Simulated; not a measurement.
# What r²SCAN and CCSD(T) cost for CH4F3NSn

CH4F3NSn (SMILES FC[NH][SnH]([F])[F]) has 10 atoms, and is taken here as neutral and with spin multiplicity 1. A run at the CCSD(T)/def2-SVP level (116 basis functions) took 30 s, on 2 threads of an Arm Neoverse V2.

Neighbour distances include: Sn–F 1.93 Å, Sn–N 2.02 Å, C–F 1.38 Å, C–N 1.42 Å. Single points, computed with an electronic-structure code. Settings: core potential. Hardware for each run: 2 threads of an Arm Neoverse V2.
- MP2 (def2-TZVPP, 261 functions; 9 frozen orbitals): 8.1 s; energy −607.99934 hartree, correlation energy −1.45315 hartree
- CCSD(T) (def2-SVP, 116 functions; 9 frozen orbitals): 30 s; energy −607.06466 hartree, correlation energy −1.02888 hartree

No ratio is drawn from the two times, since the runs differ in settings.

Another geometry was used too. Neighbour distances include: Sn–F 1.94 Å, Sn–N 2.04 Å, C–F 1.39 Å, C–N 1.41 Å. Single point, run with an electronic-structure code. Settings: def2-SVP (116 functions); no search from other starts; core potential. r²SCAN-D4 took 2.3 s on 2 threads of an Arm Neoverse V2. Result: energy −608.72284 hartree, HOMO–LUMO gap 4.98 eV.

The CCSD(T)/def2-SVP run was launched with `dft run input.yaml --threads 2 --pin off --max-ram 5220MiB --events-out events.jsonl --progress --plain --runs-dir runs`.

Each time is the wall time of a single run on a host shared with other jobs, which makes it rough. The program was a development build of December 2026, and later builds may differ in speed. Unless noted, its times include a search for a lower state from other starts. The results hold for the settings shown, and need not be converged.
